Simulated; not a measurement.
# How long does CCSD(T) take for CH2GeN?

CH2GeN (SMILES [CH]1=[Ge][NH]1) has 5 atoms, and is taken here as neutral and with spin multiplicity 2. A run at the CCSD(T)/def2-SVP level (70 basis functions) needed 7.5 s, on 1 thread of an Intel Xeon 6975P-C (Granite Rapids). Every run below took under ten seconds.

Neighbour distances include: Ge–N 2.25 Å, Ge–C 1.98 Å, C–N 1.29 Å, N–H 1.02 Å. Single points, run with an electronic-structure code. Settings: unrestricted. Each one ran with 1 thread of an Intel Xeon 6975P-C (Granite Rapids).
- MP2 (def2-TZVPP, 138 functions; 11 frozen orbitals): 6.0 s; energy −2169.37429 hartree, correlation energy −0.56100 hartree
- CCSD(T) (def2-SVP, 70 functions; 11 frozen orbitals): 7.5 s; energy −2168.96062 hartree, correlation energy −0.52122 hartree

No ratio is drawn from the two times, since the runs differ in settings.

Another geometry was used too. Neighbour distances include: Ge–N 1.99 Å, Ge–C 1.87 Å, C–N 1.37 Å, N–H 1.01 Å. Single point, computed with an electronic-structure code. Settings: def2-SVP (70 functions); unrestricted; no search from other starts. r²SCAN-D4 took 1.6 s on 1 thread of an Intel Xeon 6975P-C (Granite Rapids). Result: energy −2170.58250 hartree.

The CCSD(T)/def2-SVP run was launched with `dft run input.yaml --threads 1 --pin off --max-ram 2610MiB --events-out events.jsonl --progress --plain --runs-dir runs`.

Each time is the wall time of a single run on a shared host, where other jobs can slow it. The times of the program are those of a development build of December 2026. Unless noted, its times include a search for a lower state from other starts. Results belong to these settings; their convergence is not shown here.
